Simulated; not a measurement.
# What PBEsol and HSE06 cost for Si23O48

The system is a supercell of composition Si23O48 with a charge of +1 per cell. A run at the HSE06 level (71 atoms, 1×1×1 shifted k mesh) finished in 43 s, on one NVIDIA GB300 GPU and 8 threads of an Arm Neoverse V2.

Cell: 71 atoms, edges of 9.902, 9.902 and 10.886 Å, angles of 90°, 90° and 120°, 13.02 Å³ per atom. Single point with forces, populations and analysis of states, run with an electronic-structure code. Settings: plane waves to 420 eV with PAW; a 1×1×1 shifted k mesh; spin-polarised; symmetry off; total moment held. HSE06 took 43 s on one NVIDIA GB300 GPU and 8 threads of an Arm Neoverse V2. Result: gap 1.71 eV, largest force 2.277 eV/Å, net moment 1.00 μB.

The forces show that the atoms are well away from equilibrium.

Starting cell: 71 atoms, edges of 9.902, 9.902 and 10.886 Å, angles of 90°, 90° and 120°, 13.02 Å³ per atom. Its atoms' positions may differ from those above. Relaxation of the atoms, run with an electronic-structure code. Further output: populations. Settings: plane waves to 420 eV with PAW; a 1×1×1 shifted k mesh; spin-polarised; symmetry off. PBEsol took 6.1 min on 7 threads of an Arm Neoverse V2. Result: gap 0.40 eV, net moment 5.00 μB.

The HSE06 run was launched with `dft run in.yaml --threads 8 --pin off --max-ram 118750MiB --runs-dir r --events-out ev --progress --plain --backend cuda --devices 0,`.

Each time is the wall time of a single run on a host shared with other jobs, which makes it rough. Other jobs may have used the GPU too. The program was a development build of December 2026, and later builds may differ in speed. With spin, its times can include a search for a lower state. Gaps lie between the cell's highest filled and lowest empty level on the k mesh. The 1×1×1 mesh is coarse, and a denser one would cost more. Some runs may not have reached the lowest state. Results belong to these settings; their convergence is not shown here.
